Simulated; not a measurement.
Timings for LiGaH4: PBE and r²SCAN

The system is a periodic cell of composition LiGaH4. A run at the r²SCAN level (24 atoms, 6×4×4 k mesh) finished in 1.8 min, on 1 thread of an Arm Neoverse V2.

Cell: 24 atoms, space group P2_1/c, edges of 4.883, 7.837 and 8.028 Å, angles of 90°, 112.8° and 90°, 11.80 Å³ per atom. Single points with forces and stress, computed with an electronic-structure code. Settings: no spin polarisation.

Method  Basis        k mesh  Gap (eV)  Pressure (GPa)  Largest force (eV/Å)  Wall time  Hardware                   Notes
PBE     PAW, 420 eV  4×2×4   4.50      0.3             0.047                 18 s       1 thread, Arm Neoverse V1
r²SCAN  PAW, 500 eV  6×4×4   4.98      −1.0            0.219                 1.8 min    1 thread, Arm Neoverse V2  also populations, fields on a grid and field gradients

No cost ratio is given, since the runs differ in hardware and settings.

The r²SCAN run was launched with:
    dft run input.yaml --threads 1 --pin off --max-ram 2560MiB --backend cpu --events-out ev --progress --plain --runs-dir out

Each time is the wall time of a single run on a host shared with other jobs, which makes it rough. The program was a development build of December 2026, and later builds may differ in speed. Gaps are read on the k mesh, which can miss the band edges. Results belong to these settings; their convergence is not shown here.
